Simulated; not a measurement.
# HfOF: results and run times by method

HfOF has 3 atoms, and is taken here with a charge of +1 and with spin multiplicity 3, which need not be its ground state. A run at the RPA@PBE/def2-SVP level (60 basis functions) took 18 s, on 1 thread of an AMD EPYC 7R13 (Zen 3).

Neighbour distances: Hf–F 1.91 Å, Hf–O 2.00 Å. Single points, run with an electronic-structure code. Settings: def2-SVP (60 functions); unrestricted; core potential. Hardware for each run: 1 thread of an AMD EPYC 7R13 (Zen 3).

| Method | Energy (hartree) | Correlation energy (hartree) | Wall time | Notes |
| --- | --- | --- | --- | --- |
| PBE | −222.48113 | – | 11 s |  |
| r²SCAN | −222.57185 | – | 30 s |  |
| HF | −221.38494 | – | 3.8 s |  |
| B3LYP | −222.64204 | – | 4.9 s |  |
| PBE0 | −222.43527 | – | 6.0 s |  |
| ωB97M-V | −222.49829 | – | 36 s |  |
| B2PLYP | −222.32526 | – | 19 s | 6 frozen orbitals |
| RPA@PBE | −221.96466 | −0.64424 | 18 s | 6 frozen orbitals |

No ratio to PBE is drawn for the higher levels, because of searches for a lower state.

The RPA@PBE run was launched with `dft run in.yaml --threads 1 --pin off --events-out ev --progress --plain --max-ram 4096MiB --backend cpu`.

Each time is the wall time of a single run on a host shared with other jobs, which makes it rough. The times of the program are those of a development build of December 2026. Unless noted, its times include a search for a lower state from other starts. Results belong to these settings; their convergence is not shown here.
